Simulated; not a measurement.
# Ti35GaO72: results and run times by method

The system is a supercell of composition Ti35GaO72 with a charge of −1 per cell. A relaxation of the atoms at the HSE06 level (108 atoms, 1×1×1 shifted k mesh) needed 90 s, on one NVIDIA GB300 GPU and 8 threads of an Arm Neoverse V2.

Starting cell: 108 atoms, edges of 11.311, 11.311 and 9.548 Å, angles of 90°, 11.31 Å³ per atom. Relaxation of the atoms, computed with an electronic-structure code. Further output: populations and analysis of states. Settings: plane waves to 420 eV with PAW; a 1×1×1 shifted k mesh; no spin polarisation; symmetry off. HSE06 took 90 s on one NVIDIA GB300 GPU and 8 threads of an Arm Neoverse V2. Result: gap 4.13 eV.

Starting cell: 108 atoms, edges of 11.311, 11.311 and 9.548 Å, angles of 90°, 11.31 Å³ per atom. Its atoms' positions may differ from those above. Relaxation of the atoms, run with an electronic-structure code. Further output: populations. Settings: plane waves to 420 eV with PAW; a 1×1×1 shifted k mesh; no spin polarisation; symmetry off. PBEsol took 11 s on one NVIDIA GB300 GPU and 8 threads of an Arm Neoverse V2. Result: gap 2.55 eV.

The HSE06 run was launched with `dft run in.yaml --threads 8 --pin off --max-ram 118750MiB --runs-dir r --events-out ev --progress --plain --backend cuda --devices 0,`.

Times are wall-clock times, each measured once on a shared host, where other jobs can slow it. Other jobs may have used the GPU too. The program was a development build of December 2026, and later builds may differ in speed. Gaps lie between the cell's highest filled and lowest empty level on the k mesh. Results belong to these settings; their convergence is not shown here.
